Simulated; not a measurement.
What PBE and CCSD(T) cost for GeSiHCl

GeSiHCl has 4 atoms, and is taken here as neutral and with spin multiplicity 3, which need not be its ground state. A run at the CCSD(T)/cc-pVDZ level (68 basis functions) needed 16 s, on 1 thread of an AMD EPYC 7R13 (Zen 3). Every run below took under a minute.

Neighbour distances: Ge–Si 2.37 Å, Si–Cl 2.07 Å, Ge–H 1.59 Å. Single points, run with an electronic-structure code. Settings: cc-pVDZ (68 functions); unrestricted. Each run used 1 thread of an AMD EPYC 7R13 (Zen 3).

Method   Energy (hartree)  Correlation energy (hartree)  Wall time  Notes
PBE      −2826.59210       –                             2.2 s
revPBE   −2826.94127       –                             2.1 s
r²SCAN   −2827.17108       –                             5.5 s
HF       −2824.33005       –                             3.7 s
B3LYP    −2827.31775       –                             3.2 s
PBE0     −2826.70527       –                             3.5 s
ωB97M-V  −2827.07848       –                             15 s
B2PLYP   −2826.54482       –                             4.7 s      24 frozen orbitals
RPA@PBE  −2824.79750       −0.50470                      2.4 s      24 frozen orbitals
CCSD(T)  −2824.66091       −0.33086                      16 s       24 frozen orbitals

No ratio to PBE is drawn for the higher levels, because of searches for a lower state.

The CCSD(T) run was launched with:
    dft run in.yaml --threads 1 --pin off --events-out ev --progress --plain --max-ram 4096MiB --backend cpu

Each time is the wall time of a single run on a shared host, where other jobs can slow it. The program was a development build of December 2026, and later builds may differ in speed. Unless noted, its times include a search for a lower state from other starts. Results belong to these settings; their convergence is not shown here.
